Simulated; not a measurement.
What HF and r²SCAN cost for C5H8N2O

C5H8N2O (SMILES CCC(=N)C=NC=O) has 16 atoms, and is taken here as neutral and with spin multiplicity 1. A run at the r²SCAN-D4/def2-SVP level (152 basis functions) needed 9.9 s, on 2 threads of an AMD EPYC (Zen 3). Every run below took under a minute.

Neighbour distances include: C–O 1.20 Å, C–N 1.25 to 1.34 Å, C–C 1.48 to 1.53 Å, N–H 1.02 Å. Single points, computed with an electronic-structure code. Each one ran with 2 threads of an AMD EPYC (Zen 3).

Method     Basis                     Energy (hartree)  HOMO–LUMO gap (eV)  Wall time  Notes
r²SCAN-D4  def2-SVP (152 functions)  −379.53159        3.01                9.9 s      no search from other starts
HF         STO-3G (48 functions)     −372.89552        –                   2.2 s

No ratio is drawn from the two times, since the runs differ in settings.

The r²SCAN-D4/def2-SVP run was launched with:
    dft run input.yaml --threads 2 --pin off --max-ram 5220MiB --events-out events.jsonl --progress --plain --runs-dir runs

Times are wall-clock times, each measured once on a host shared with other jobs, which makes it rough. The times of the program are those of a development build of December 2026. Unless noted, its times include a search for a lower state from other starts. Results belong to these settings; their convergence is not shown here.
